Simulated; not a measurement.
# How long does CCSD(T) take for CH7FMgSi?

CH7FMgSi has 11 atoms, and is taken here as neutral and with spin multiplicity 1. A run at the CCSD(T)/def2-TZVPP level (234 basis functions) needed 2.4 min, on 4 threads of an Arm Neoverse V1. Every run below took under five minutes.

Neighbour distances: Mg–F 1.76 Å, Mg–C 2.08 Å, Si–H 1.48 to 1.50 Å, C–H 1.09 Å. No bond of normal length joins CH3FMg and SiH4, which come within 2.27 Å. Single points, run with an electronic-structure code. Hardware for each run: 4 threads of an Arm Neoverse V1.

| Method | Basis | Energy (hartree) | Correlation energy (hartree) | HOMO–LUMO gap (eV) | Wall time | Notes |
| --- | --- | --- | --- | --- | --- | --- |
| LDA | def2-TZVPP (234 functions) | −628.65757 | – | – | 1.1 s |  |
| PBE-D4 | def2-TZVPP (234 functions) | −631.40647 | – | – | 1.9 s |  |
| B97M-V | def2-TZVPP (234 functions) | −631.68888 | – | – | 9.0 s |  |
| r²SCAN-D4 | def2-TZVPP (234 functions) | −631.72044 | – | – | 3.8 s |  |
| HF | STO-3G (35 functions) | −622.23997 | – | – | 0.10 s |  |
| B3LYP-D4 | def2-TZVPP (234 functions) | −631.91095 | – | – | 2.3 s |  |
| PBE0-D4 | def2-TZVPP (234 functions) | −631.46471 | – | 6.59 | 2.6 s |  |
| ωB97M-V | def2-TZVPP (234 functions) | −631.74259 | – | – | 8.0 s |  |
| PBE-QIDH | def2-TZVPP (234 functions) | −631.32700 | – | – | 4.6 s | 8 frozen orbitals |
| MP2 | def2-QZVPP (457 functions) | −630.94109 | −0.87881 | – | 17 s | 8 frozen orbitals |
| RPA@PBE | def2-TZVPP (234 functions) | −631.30668 | −1.31981 | – | 5.5 s | 8 frozen orbitals |
| CCSD(T) | def2-TZVPP (234 functions) | −630.89690 | −0.86078 | – | 2.4 min | 8 frozen orbitals |

With matching settings and hardware, PBE-QIDH/def2-TZVPP took about 2.5 times as long as PBE-D4/def2-TZVPP, RPA@PBE/def2-TZVPP about 3.0 times and CCSD(T)/def2-TZVPP about 78 times. No ratio to PBE-D4/def2-TZVPP is drawn for MP2/def2-QZVPP, since the runs differ in settings.

The CCSD(T)/def2-TZVPP run was launched with `dft run in.yaml --threads 4 --pin off --events-out ev --progress --plain --max-ram 9574MiB`.

Times are wall-clock times, each measured once on a shared host, where other jobs can slow it. The times of the program are those of a development build of December 2026. Unless noted, its times include a search for a lower state from other starts. Results belong to these settings; their convergence is not shown here.
